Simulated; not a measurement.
# How long does PBE0 take for CrN2H4O2?

CrN2H4O2 has 9 atoms, and is taken here with a charge of +1 and with spin multiplicity 2. A run at the PBE0-D4/def2-TZVP level (193 basis functions) finished in 2.9 s, on 4 threads of an Intel Xeon 6975P-C (Granite Rapids), building on an earlier run. Every run below took under ten seconds.

Neighbour distances: Cr–O 1.55 Å, Cr–N 1.80 Å, N–H 1.02 Å. Single points, computed with an electronic-structure code. Settings: def2-TZVP (193 functions); unrestricted; no search from other starts; started from an earlier run. Hardware for each run: 4 threads of an Intel Xeon 6975P-C (Granite Rapids).

| Method | Energy (hartree) | Wall time |
| --- | --- | --- |
| PBE-D4 | −1306.23429 | 1.8 s |
| r²SCAN-D4 | −1306.55731 | 3.4 s |
| PBE0-D4 | −1306.14685 | 2.9 s |

No ratio to PBE-D4 is drawn for r²SCAN-D4 or PBE0-D4, because of a start from an earlier run. ⟨S²⟩ of the unrestricted determinant reaches 0.92, against 0.75 for a pure spin state.

The PBE0-D4 run was launched with `dft run in.yaml --threads 4 --pin off --events-out ev --progress --plain --max-ram 3916MiB`.

Each time is the wall time of a single run on a shared host, where other jobs can slow it. The program was a development build of December 2026, and later builds may differ in speed. The results hold for the settings shown, and need not be converged.
